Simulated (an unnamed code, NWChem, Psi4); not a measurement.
# C2H2F2 at 22 levels of theory: results, times and hardware

C2H2F2 (SMILES C=C(F)F) has 6 atoms, and is taken here as neutral and with spin multiplicity 1. A run at the CCSD(T)/aug-cc-pVDZ level (110 basis functions) finished in 44 s in the unnamed code, on 1 thread of an Arm Neoverse V1.

Neighbour distances: C–F 1.31 Å, C–C 1.31 Å, C–H 1.08 Å. Single points, run with the unnamed code. Settings: aug-cc-pVDZ (110 functions). Each run used 1 thread of an Arm Neoverse V1.

| Method | Energy (hartree) | Correlation energy (hartree) | HOMO–LUMO gap (eV) | Wall time | Notes |
| --- | --- | --- | --- | --- | --- |
| SVWN5 | −275.12355 | – | 5.75 | 5.4 s |  |
| revPBE | −277.01743 | – | 5.81 | 6.6 s |  |
| r²SCAN | −276.97336 | – | 6.35 | 12 s |  |
| HF | −275.77675 | – | 11.73 | 3.9 s |  |
| B3LYP | −277.10284 | – | 7.34 | 7.8 s |  |
| PBE0 | −276.82108 | – | 7.83 | 7.2 s |  |
| ωB97M-V | −277.02231 | – | 10.58 | 49 s |  |
| PBE-QIDH | −276.73151 | – | – | 11 s | 4 frozen orbitals |
| MP2 | −276.44941 | −0.67266 | – | 4.5 s | 4 frozen orbitals |
| RPA@PBE | −276.75390 | −1.01812 | – | 13 s | 4 frozen orbitals |
| CCSD(T) | −276.49159 | −0.71483 | – | 44 s | 4 frozen orbitals |

On like hardware and at like settings, ωB97M-V took about 7.4 times as long as revPBE, PBE-QIDH about 1.7 times and RPA@PBE about 1.9 times. No ratio to revPBE is drawn for some of the others, because of different settings or possibly different loads on the hosts. MP2 gives 94 % of the correlation energy of CCSD(T).

The geometry is the same as above. Single points, computed with Psi4 1.11. Settings: aug-cc-pVDZ (110 functions).

| Method | Energy (hartree) | Correlation energy (hartree) | HOMO–LUMO gap (eV) | Dipole (D) | Hardware | Notes |
| --- | --- | --- | --- | --- | --- | --- |
| revPBE | −277.01743 | – | 5.81 | 1.06 | 1 thread, Intel Xeon Platinum 8488C (Sapphire Rapids) | also forces |
| TPSS | −277.13239 | – | 6.00 | 1.15 | 1 thread, Intel Xeon Platinum 8488C (Sapphire Rapids) | also forces |
| HF | −275.77675 | – | 11.73 | 1.50 | 1 thread, AMD EPYC 7R43 (Zen 3) | also forces |
| ωB97X | −277.03633 | – | 11.48 | 1.27 | 1 thread, Intel Xeon Platinum 8488C (Sapphire Rapids) | also forces |
| DSD-PBEP86 | −276.63436 | – | – | – | 1 thread, AMD EPYC 7R43 (Zen 3) | 4 frozen orbitals; density fitting for correlation |
| MP2 | −276.44941 | −0.67266 | – | – | 1 thread, AMD EPYC 7R43 (Zen 3) | 4 frozen orbitals |
| MP3 | −276.46226 | −0.68551 | – | – | 1 thread, AMD EPYC 7R43 (Zen 3) | 4 frozen orbitals |
| CCSD | −276.47006 | −0.69331 | – | – | 1 thread, AMD EPYC (Zen 3) | 4 frozen orbitals |

MP2 gives 97 % of the correlation energy of CCSD.

Neighbour distances at the start: C–F 1.33 Å, C–C 1.34 Å, C–H 1.10 Å. Geometry optimisations, computed with the unnamed code.

| Method | Basis | Energy (hartree) | Dipole (D) | Wall time | Hardware | Notes |
| --- | --- | --- | --- | --- | --- | --- |
| PBE-D4 | def2-SVP (66 functions) | −276.57423 | 0.89 | 1.8 s | 2 threads, Intel Xeon Platinum 8488C (Sapphire Rapids) |  |
| r²SCAN-D4 | def2-TZVPP (152 functions) | −277.06244 | 1.10 | 13 s | 4 threads, Intel Xeon at 2.7 GHz |  |
| B3LYP-D4 | def2-TZVPP (152 functions) | −277.19679 | 1.25 | 11 s | 4 threads, Intel Xeon at 2.7 GHz |  |
| B2PLYP | def2-TZVPP (152 functions) | −277.01468 | – | 99 s | 4 threads, Intel Xeon at 2.5 GHz (Skylake/Cascade Lake) | 4 frozen orbitals |

No ratio to PBE-D4/def2-SVP is drawn for r²SCAN-D4/def2-TZVPP, B3LYP-D4/def2-TZVPP or B2PLYP/def2-TZVPP, since the runs differ in hardware and settings.

Neighbour distances: C–F 1.31 Å, C–C 1.31 Å, C–H 1.08 Å. Single points, computed with NWChem 7.3.0. Settings: aug-cc-pVDZ (110 functions).

| Method | Energy (hartree) | Correlation energy (hartree) | HOMO–LUMO gap (eV) | Dipole (D) | Hardware | Notes |
| --- | --- | --- | --- | --- | --- | --- |
| PBE | −276.81706 | – | – | – | 1 thread, Intel Xeon 6975P-C (Granite Rapids) | also forces |
| M06-L | −277.06424 | – | 6.33 | 1.11 | 1 thread, Intel Xeon Platinum 8259CL (Cascade Lake) | also forces |
| HF | −275.77675 | – | 11.73 | 1.50 | 1 thread, Intel Xeon Platinum 8259CL (Cascade Lake) | also forces |
| B3LYP | −277.10284 | – | – | – | 1 thread, Intel Xeon Platinum 8259CL (Cascade Lake) | also forces |
| B2PLYP | −276.88548 | – | – | – | 1 thread, Intel Xeon Platinum 8375C (Ice Lake) | 4 frozen orbitals |
| MP2 | −276.44941 | −0.67266 | – | – | 1 thread, Intel Xeon Platinum 8259CL (Cascade Lake) | 4 frozen orbitals; also forces |
| CCSD(T) | −276.49159 | −0.71483 | – | – | 1 thread, Intel Xeon Platinum 8488C (Sapphire Rapids) | 4 frozen orbitals |

MP2 gives 94 % of the correlation energy of CCSD(T).

The CCSD(T)/aug-cc-pVDZ (unnamed code) run was launched with `dft run in.yaml --threads 1 --pin off --max-ram 3480MiB --events-out events.jsonl --progress --plain --runs-dir runs`.

Each time is the wall time of a single run on a shared host, where other jobs can slow it. The times of the unnamed code are those of a development build of December 2026. Unless noted, its times include a search for a lower state from other starts. Results belong to these settings; their convergence is not shown here.
